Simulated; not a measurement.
Timings for AlBSiH5: PBE and PBE0

AlBSiH5 (SMILES [AlH][BH][SiH3]) has 8 atoms, and is taken here as neutral and with spin multiplicity 2. A geometry optimisation at the PBE0-D4/def2-TZVP level (135 basis functions) took 86 s, on 2 threads of an Arm Neoverse V1. Every run below took under five minutes.

Neighbour distances at the start include: B–Si 1.96 Å, Al–B 1.97 Å, Si–H 1.48 to 1.49 Å, Al–H 1.63 Å. Geometry optimisation, run with an electronic-structure code. Settings: def2-TZVP (135 functions); unrestricted. PBE0-D4 took 86 s on 2 threads of an Arm Neoverse V1. Result: energy −559.43998 hartree, dipole 1.31 D.

Neighbour distances at the start include: B–Si 1.91 Å, Al–B 2.10 Å, Si–H 1.42 to 1.49 Å, Al–H 1.59 Å. Geometry optimisation, run with an electronic-structure code. Settings: def2-SVP (75 functions); unrestricted. PBE-D4 took 66 s on 2 threads of an Intel Xeon Platinum 8259CL (Cascade Lake). Result: energy −559.16261 hartree, dipole 1.18 D.

The PBE0-D4/def2-TZVP run was launched with:
    dft run in.yaml --threads 2 --pin off --events-out ev --progress --plain --max-ram 4352MiB

Each time is the wall time of a single run on a shared host, where other jobs can slow it. The times of the program are those of a development build of December 2026. Unless noted, its times include a search for a lower state from other starts. The results hold for the settings shown, and need not be converged.
